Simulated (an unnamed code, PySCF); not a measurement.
# What r²SCAN and CCSD(T) cost for C4H8Se

C4H8Se (SMILES CC1CC[Se]1) has 13 atoms, and is taken here as neutral and with spin multiplicity 1. A run at the CCSD(T)/def2-SVP level (128 basis functions) needed 23 s in the unnamed code, on 2 threads of an Intel Xeon at 2.7 GHz.

Neighbour distances: C–Se 2.00 to 2.02 Å, C–C 1.51 to 1.54 Å, C–H 1.10 to 1.11 Å. Single points, computed with the unnamed code. Each one ran with 2 threads of an Intel Xeon at 2.7 GHz.
- MP2 (def2-TZVPP, 284 functions; 13 frozen orbitals): 12 s; energy −2556.97002 hartree, correlation energy −0.96532 hartree
- CCSD(T) (def2-SVP, 128 functions; 13 frozen orbitals): 23 s; energy −2556.41610 hartree, correlation energy −0.88062 hartree

No ratio is drawn from the two times, since the runs differ in settings.

Another geometry was used too. Neighbour distances: C–Se 1.98 to 2.01 Å, C–C 1.51 to 1.53 Å, C–H 1.09 Å. TDDFT calculation with polarisability and fields on a grid, run with PySCF 2.14.0 (with in-house routines). Settings: def2-SVPD (185 functions); density fitting; PBE0 (6 singlets and 2 triplets). Result: lowest singlet excitation 3.78 eV, HOMO–LUMO gap 5.40 eV.

Another geometry was used too. Neighbour distances: C–Se 1.98 to 2.01 Å, C–C 1.51 to 1.54 Å, C–H 1.09 Å. Single point, run with the unnamed code. Settings: def2-SVP (128 functions); no search from other starts. r²SCAN-D4 took 2.1 s on 2 threads of an Intel Xeon at 2.7 GHz. Result: energy −2558.25940 hartree.

The CCSD(T)/def2-SVP run was launched with `dft run input.yaml --threads 2 --pin off --max-ram 4350MiB --events-out events.jsonl --progress --plain --runs-dir runs`.

Each time is the wall time of a single run on a shared host, where other jobs can slow it. The times of the unnamed code are those of a development build of December 2026. Unless noted, its times include a search for a lower state from other starts. Results belong to these settings; their convergence is not shown here.
